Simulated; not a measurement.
# How long does r²SCAN take for InAlSiNH3?

InAlSiNH3 has 7 atoms, and is taken here as neutral and with spin multiplicity 1. A run at the r²SCAN-D4/def2-SVP level (91 basis functions) took 6.3 s, on 1 thread of an AMD EPYC (Zen 3). Every run below took under ten seconds.

Neighbour distances: In–N 2.16 Å, Al–Si 2.51 Å, Si–N 1.59 Å, Al–H 1.59 Å. Single points, computed with an electronic-structure code. Each one ran with 1 thread of an AMD EPYC (Zen 3).
- r²SCAN-D4 (def2-SVP, 91 functions; no search from other starts; core potential): 6.3 s; energy −778.36114 hartree, HOMO–LUMO gap 3.73 eV
- HF (STO-3G, 53 functions): 2.1 s; energy −6262.88827 hartree

No ratio is drawn from the two times, since the runs differ in settings.

The r²SCAN-D4/def2-SVP run was launched with `dft run input.yaml --threads 1 --pin off --max-ram 2610MiB --events-out events.jsonl --progress --plain --runs-dir runs`.

Each time is the wall time of a single run on a host shared with other jobs, which makes it rough. The program was a development build of December 2026, and later builds may differ in speed. Unless noted, its times include a search for a lower state from other starts. Results belong to these settings; their convergence is not shown here.
